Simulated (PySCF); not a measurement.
# The cost of calculations on C6H6F3N

C6H6F3N (SMILES C#CC(C=NC)C(F)(F)F) has 16 atoms, and is taken here as neutral and with spin multiplicity 1. An NMR calculation at the PBE0/pcSseg-1 level (200 basis functions) took 31 s in PySCF, on 1 thread of an Arm Neoverse V1. Every run below took under a minute.

Neighbour distances: C–F 1.34 Å, C–N 1.25 to 1.42 Å, C–C 1.20 to 1.53 Å, C–H 1.05 to 1.10 Å. NMR calculations with field gradients, run with PySCF 2.14.0 (with in-house routines). Settings: density fitting. Each one ran with 1 thread of an Arm Neoverse V1.
- PBE0 (pcSseg-1, 200 functions): 31 s; mean C shielding 94.3 ppm, mean H shielding 27.59 ppm, HOMO–LUMO gap 6.99 eV
- mPW1PW91 (6-31++G**, 216 functions; continuum solvent, cyclohexane): 42 s; mean C shielding 111.1 ppm, mean H shielding 27.61 ppm, HOMO–LUMO gap 6.97 eV

No cost ratio is given, since the runs differ in settings.

Each time is the wall time of a single run on a host shared with other jobs, which makes it rough. The results hold for the settings shown, and need not be converged.
